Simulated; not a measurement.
# The cost of calculations on C2H10N2Si2

C2H10N2Si2 has 16 atoms, and is taken here as neutral and with spin multiplicity 1. A run at the CCSD(T)/def2-SVP level (142 basis functions) needed 14 s, on 4 threads of an Arm Neoverse V2. Every run below took under a minute.

Neighbour distances include: Si–Si 2.55 Å, Si–N 1.75 Å, C–N 1.45 Å, C–C 1.53 Å. Single points, run with an electronic-structure code. Each run used 4 threads of an Arm Neoverse V2.
- MP2 (def2-TZVPP, 348 functions; 14 frozen orbitals): 6.3 s; energy −769.51348 hartree, correlation energy −1.00583 hartree
- CCSD(T) (def2-SVP, 142 functions; 14 frozen orbitals): 14 s; energy −768.98282 hartree, correlation energy −0.90604 hartree

No ratio is drawn from the two times, since the runs differ in settings.

Another geometry was used too. Neighbour distances include: Si–Si 2.61 Å, Si–N 1.74 Å, C–N 1.43 Å, C–C 1.53 Å. Single point, run with an electronic-structure code. Settings: def2-SVP (142 functions); no search from other starts. r²SCAN-D4 took 1.6 s on 4 threads of an Arm Neoverse V2. Result: energy −770.29279 hartree.

The CCSD(T)/def2-SVP run was launched with `dft run input.yaml --threads 4 --pin off --max-ram 7830MiB --events-out events.jsonl --progress --plain --runs-dir runs`.

Times are wall-clock times, each measured once on a host shared with other jobs, which makes it rough. The times of the program are those of a development build of December 2026. Unless noted, its times include a search for a lower state from other starts. Results belong to these settings; their convergence is not shown here.
